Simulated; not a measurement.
# How long does r²SCAN take for CH10AlNSi?

CH10AlNSi (SMILES C[NH+]([AlH3-])[SiH3]) has 14 atoms, and is taken here as neutral and with spin multiplicity 1. A run at the r²SCAN-D4/def2-SVP level (114 basis functions) finished in 1.0 s, on 2 threads of an Intel Xeon 6975P-C (Granite Rapids).

Neighbour distances include: Si–N 1.78 Å, Al–N 2.05 Å, C–N 1.46 Å, Si–H 1.45 to 1.47 Å. Single points, computed with an electronic-structure code. Each one ran with 2 threads of an Intel Xeon 6975P-C (Granite Rapids).
- r²SCAN-D4 (def2-SVP, 114 functions; no search from other starts): 1.0 s; energy −630.43932 hartree, HOMO–LUMO gap 5.69 eV
- HF (STO-3G, 38 functions): 0.14 s; energy −621.60344 hartree

No cost ratio is given, since the runs differ in settings.

The r²SCAN-D4/def2-SVP run was launched with `dft run input.yaml --threads 2 --pin off --max-ram 4350MiB --events-out events.jsonl --progress --plain --runs-dir runs`.

Each time is the wall time of a single run on a host shared with other jobs, which makes it rough. The times of the program are those of a development build of December 2026. Unless noted, its times include a search for a lower state from other starts. The results hold for the settings shown, and need not be converged.
